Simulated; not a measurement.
# Timings for Li3Au5: PBE and r²SCAN

The system is a crystal of composition Li3Au5. A run at the r²SCAN level (8 atoms, 8×8×8 k mesh) finished in 1.8 min, on 1 thread of an Intel Xeon at 2.8 GHz (Skylake/Cascade Lake). Every run below took under five minutes.

Cell: 8 atoms, space group Im-3m, edges of 5.541 Å, angles of 109.5°, 16.37 Å³ per atom. Single points with forces, stress, bands on a path, DOS, Bader charges and populations, run with an electronic-structure code. Settings: an 8×8×8 k mesh; no spin polarisation. Each run used 1 thread of an Intel Xeon at 2.8 GHz (Skylake/Cascade Lake).
- PBE (plane waves to 420 eV with PAW; also fields on a grid): 86 s; no gap, pressure 0.0 GPa
- r²SCAN (plane waves to 500 eV with PAW): 1.8 min; no gap, pressure −2.3 GPa

No ratio is drawn from the two times, since the runs differ in settings.

The r²SCAN run was launched with `dft run input.yaml --threads 1 --pin off --max-ram 2560MiB --backend cpu --events-out ev --progress --plain --runs-dir out`.

Times are wall-clock times, each measured once on a host shared with other jobs, which makes it rough. The program was a development build of December 2026, and later builds may differ in speed. Results belong to these settings; their convergence is not shown here.
